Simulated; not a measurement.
# What revPBE and r²SCAN0 cost for C8H16

C8H16 has 24 atoms, and is taken here with a charge of −1 and with spin multiplicity 2. A run at the r²SCAN0/6-31G* level (144 basis functions) took 5.5 s, on 4 threads of an AMD EPYC 7R13 (Zen 3). Every run below took under a minute.

Neighbour distances: C–C 1.33 to 1.53 Å, C–H 1.09 to 1.10 Å. Single points with forces, computed with an electronic-structure code. Settings: unrestricted.
- revPBE-D4 (cc-pVTZ, 464 functions): 24 s on one NVIDIA H100 GPU and 4 threads of an AMD EPYC 7R13 (Zen 3); energy −314.47205 hartree
- r²SCAN0 (6-31G*, 144 functions): 5.5 s on 4 threads of an AMD EPYC 7R13 (Zen 3); energy −314.13286 hartree

No ratio is drawn from the two times, since the runs differ in hardware and settings.

The r²SCAN0/6-31G* run was launched with `dft run in.yaml --threads 4 --pin off --events-out ev --progress --plain --max-ram 66560MiB --backend cpu`.

Times are wall-clock times, each measured once on a host shared with other jobs, which makes it rough. Other jobs may have used the GPU too. The program was a development build of December 2026, and later builds may differ in speed. Unless noted, its times include a search for a lower state from other starts. Results belong to these settings; their convergence is not shown here.
